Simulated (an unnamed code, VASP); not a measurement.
# Mn3Cd at 2 levels of theory: results, times and hardware

The system is a crystal of composition Mn3Cd. A run at the r²SCAN level (4 atoms, 9×9×9 k mesh) finished in 2.5 min in VASP, with 1 MPI rank on an Intel Xeon Platinum 8488C (Sapphire Rapids).

Cell: 4 atoms, space group Pm-3m, edges of 3.947 Å, angles of 90°, 15.38 Å³ per atom. Single point with forces, stress and populations, run with the unnamed code. Settings: plane waves to 420 eV with PAW; a 4×4×4 k mesh; spin-polarised; PBE. Result: no gap, pressure 2.9 GPa, net moment 10.38 μB.

Another cell: 4 atoms, space group Pm-3m, edges of 3.860 Å, angles of 90°, 14.38 Å³ per atom. Single point, computed with VASP 6.6.1. Settings: plane waves to 550 eV with PAW (Cd, Mn_pv); a 9×9×9 k mesh; no spin polarisation. r²SCAN took 2.5 min with 1 MPI rank on an Intel Xeon Platinum 8488C (Sapphire Rapids). Result: no gap, pressure −20.1 GPa.

The time of r²SCAN includes a first step with PBE, which took 38 s.

Each step of the r²SCAN run was launched with `mpirun -np 1 vasp_std > vasp.out`.

Each time is the wall time of a single run on a host shared with other jobs, which makes it rough. The unnamed code was a development build of December 2026. The results hold for the settings shown, and need not be converged.
